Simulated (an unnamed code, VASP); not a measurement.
# La3Sb: results and run times by method

The system is a crystal of composition La3Sb. A relaxation of cell and atoms at the r²SCAN level (4 atoms, 7×7×7 k mesh) needed 24 s in the unnamed code, on 1 thread of an Intel Xeon 6975P-C (Granite Rapids).

Starting cell: 4 atoms, space group Pm-3m, edges of 5.013 Å, angles of 90°, 31.50 Å³ per atom. Relaxation of cell and atoms, run with the unnamed code. Settings: plane waves to 500 eV with PAW; a 7×7×7 k mesh; no spin polarisation. r²SCAN took 24 s on 1 thread of an Intel Xeon 6975P-C (Granite Rapids). Result: relaxed volume 31.36 Å³/atom, no gap.

Another cell: 4 atoms, space group Pm-3m, edges of 5.126 Å, angles of 90°, 33.68 Å³ per atom. Single point with populations and fields on a grid, run with VASP 6.6.1. Settings: plane waves to 500 eV with PAW (La, Sb); a 7×7×7 k mesh; noncollinear spin; PBEsol+SOC, with 1 MPI rank on an AMD EPYC (Zen 5). Result: pressure −5.1 GPa.

The r²SCAN run was launched with `dft run input.yaml --threads 1 --pin off --max-ram 3072MiB --backend cpu --events-out ev --progress --plain --runs-dir out`.

Each time is the wall time of a single run on a host shared with other jobs, which makes it rough. The times of the unnamed code are those of a development build of December 2026. Results belong to these settings; their convergence is not shown here.
